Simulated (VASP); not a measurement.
# How long does r²SCAN take for GaAl3As4?

The system is a crystal of composition GaAl3As4. A run at the r²SCAN level (8 atoms, 6×6×6 k mesh) finished in 3.2 min in VASP, with 1 MPI rank on an Intel Xeon. Every run below took under ten minutes.

Cell: 8 atoms, space group Pm-3m, edges of 5.271 Å, angles of 90°, 18.31 Å³ per atom. Single points, run with VASP 6.6.1. Settings: a 6×6×6 k mesh; no spin polarisation. Hardware for each run: 1 MPI rank on an Intel Xeon.
- PBE (plane waves to 500 eV with PAW (Al, As, Ga_d)): 52 s; no gap, pressure 2.9 GPa
- r²SCAN (plane waves to 550 eV with PAW (Al, As, Ga_d)): 3.2 min; no gap, pressure 0.5 GPa

No cost ratio is given, since the runs differ in settings. The time of r²SCAN includes a first step with PBE, which took 56 s.

Starting cell: 8 atoms, space group Pm-3m, edges of 5.327 Å, angles of 90°, 18.90 Å³ per atom. Relaxation of cell and atoms, run with VASP 6.6.1. Settings: plane waves to 550 eV with PAW (Al, As, Ga_d); a 4×4×4 k mesh; no spin polarisation. r²SCAN took 6.9 min with 1 MPI rank on an Intel Xeon. Result: relaxed volume 18.30 Å³/atom, no gap.

The time of r²SCAN includes a first relaxation with PBE, which took 80 s.

Each step of the r²SCAN (single point) run was launched with `mpirun -np 1 vasp_std > vasp.out`.

Times are wall-clock times, each measured once on a host shared with other jobs, which makes it rough. Results belong to these settings; their convergence is not shown here.
